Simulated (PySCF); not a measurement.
The cost of calculations on C8H10B

C8H10B (SMILES C=CCc1cc[bH-]cc1) has 19 atoms, and is taken here with a charge of −1 and with spin multiplicity 1. A TDDFT calculation at the B3LYP/def2-SVPD level (260 basis functions) needed 60 s in PySCF, on 1 thread of an Intel Xeon Platinum 8259CL (Cascade Lake). Every run below took under five minutes.

Neighbour distances: C–C 1.34 to 1.51 Å, B–C 1.51 to 1.52 Å, C–H 1.09 to 1.11 Å, B–H 1.23 Å. TDDFT calculation with polarisability, run with PySCF 2.14.0 (with in-house routines). Settings: def2-SVPD (260 functions); density fitting; continuum solvent, acetonitrile. B3LYP (6 singlets) took 60 s on 1 thread of an Intel Xeon Platinum 8259CL (Cascade Lake). Result: lowest singlet excitation 4.11 eV, HOMO–LUMO gap 4.76 eV.

The geometry is the same as above. NMR calculation with field gradients, computed with PySCF 2.14.0 (with in-house routines). Settings: pcSseg-1 (203 functions); density fitting; continuum solvent, acetonitrile. PBE0 took 44 s on 1 thread of an Intel Xeon Platinum 8259CL (Cascade Lake). Result: mean C shielding 61.7 ppm, mean H shielding 25.64 ppm, HOMO–LUMO gap 5.29 eV.

Times are wall-clock times, each measured once on a shared host, where other jobs can slow it. The results hold for the settings shown, and need not be converged.
